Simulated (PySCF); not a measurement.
# How long does PBE0 take for Lu2S3?

Lu2S3 has 5 atoms, and is taken here as neutral and with spin multiplicity 1. A run at the PBE0 level (120 basis functions) finished in 8.8 s in PySCF, on 2 threads of an Arm Neoverse V1, building on an earlier run. Every run below took under a minute.

Neighbour distances: Lu–Lu 4.59 Å, Lu–S 2.30 to 2.53 Å. Single points with forces, computed with PySCF 2.14.0. Settings: Lu lcecp-1-SVP with ECP60, S def2-SVP (120 functions); density fitting; 14 f electrons in the core, outside the multiplicity; started from an earlier run. Each one ran with 2 threads of an Arm Neoverse V1.

| Method | Energy (hartree) | HOMO–LUMO gap (eV) | Dipole (D) | Wall time |
| --- | --- | --- | --- | --- |
| BP86 | −1274.58272 | 1.38 | 10.68 | 9.8 s |
| TPSS | −1274.41720 | 1.56 | 11.36 | 12 s |
| PBE0 | −1273.91387 | 2.89 | 11.97 | 8.8 s |
| TPSSh | −1274.38789 | 2.17 | 11.81 | 11 s |

No ratio to BP86 is drawn for TPSS, PBE0 or TPSSh, because of a start from an earlier run.

The PBE0 run was launched with `OMP_NUM_THREADS=2 python run.py`.

Each time is the wall time of a single run on a host shared with other jobs, which makes it rough. Results belong to these settings; their convergence is not shown here.
